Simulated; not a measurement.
# BH3SOCl2: results and run times by method

BH3SOCl2 has 8 atoms, and is taken here as neutral and with spin multiplicity 1. A geometry optimisation at the PBE0-D4/def2-SVP level (97 basis functions) finished in 29 s, on 2 threads of an Arm Neoverse V2. Every run below took under a minute.

Neighbour distances at the start: B–Cl 1.75 Å, B–S 1.86 Å, S–H 1.35 Å, O–H 0.97 to 0.98 Å. No bond of normal length joins BHSCl2 and H2O, which come within 2.58 Å. Geometry optimisation, run with an electronic-structure code. Settings: def2-SVP (97 functions). PBE0-D4 took 29 s on 2 threads of an Arm Neoverse V2. Result: energy −1419.55511 hartree, dipole 4.42 D.

Neighbour distances at the start: B–Cl 1.76 to 1.77 Å, B–S 1.87 Å, S–H 1.36 Å, O–H 0.97 to 0.99 Å. No bond of normal length joins BHSCl2 and H2O, which come within 2.60 Å. Geometry optimisation, computed with an electronic-structure code. Settings: cc-pVDZ (97 functions). B3LYP-D4 took 39 s on 2 threads of an Arm Neoverse V2. Result: energy −1420.66072 hartree, dipole 4.50 D.

The PBE0-D4/def2-SVP run was launched with `dft run input.yaml --threads 2 --pin off --max-ram 3072MiB --backend cpu --events-out ev --progress --plain --runs-dir out`.

Times are wall-clock times, each measured once on a shared host, where other jobs can slow it. The program was a development build of December 2026, and later builds may differ in speed. Unless noted, its times include a search for a lower state from other starts. The results hold for the settings shown, and need not be converged.
